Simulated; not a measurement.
# Timings for InSiNH8O3: MP2 and CCSD(T)

InSiNH8O3 has 14 atoms, and is taken here as neutral and with spin multiplicity 1. A run at the CCSD(T)/def2-SVP level (140 basis functions) finished in 84 s, on 2 threads of an Arm Neoverse V1.

Neighbour distances include: In–Si 3.10 Å, In–O 2.12 Å, In–N 2.39 Å, Si–O 1.62 to 1.69 Å. Single points, computed with an electronic-structure code. Settings: core potential. Hardware for each run: 2 threads of an Arm Neoverse V1.
- MP2 (def2-TZVPP, 328 functions; 13 frozen orbitals): 20 s; energy −763.55143 hartree, correlation energy −1.37472 hartree
- CCSD(T) (def2-SVP, 140 functions; 13 frozen orbitals): 84 s; energy −762.70804 hartree, correlation energy −1.01176 hartree

No cost ratio is given, since the runs differ in settings.

The CCSD(T)/def2-SVP run was launched with `dft run input.yaml --threads 2 --pin off --max-ram 6090MiB --events-out events.jsonl --progress --plain --runs-dir runs`.

Each time is the wall time of a single run on a host shared with other jobs, which makes it rough. The times of the program are those of a development build of December 2026. Unless noted, its times include a search for a lower state from other starts. The results hold for the settings shown, and need not be converged.
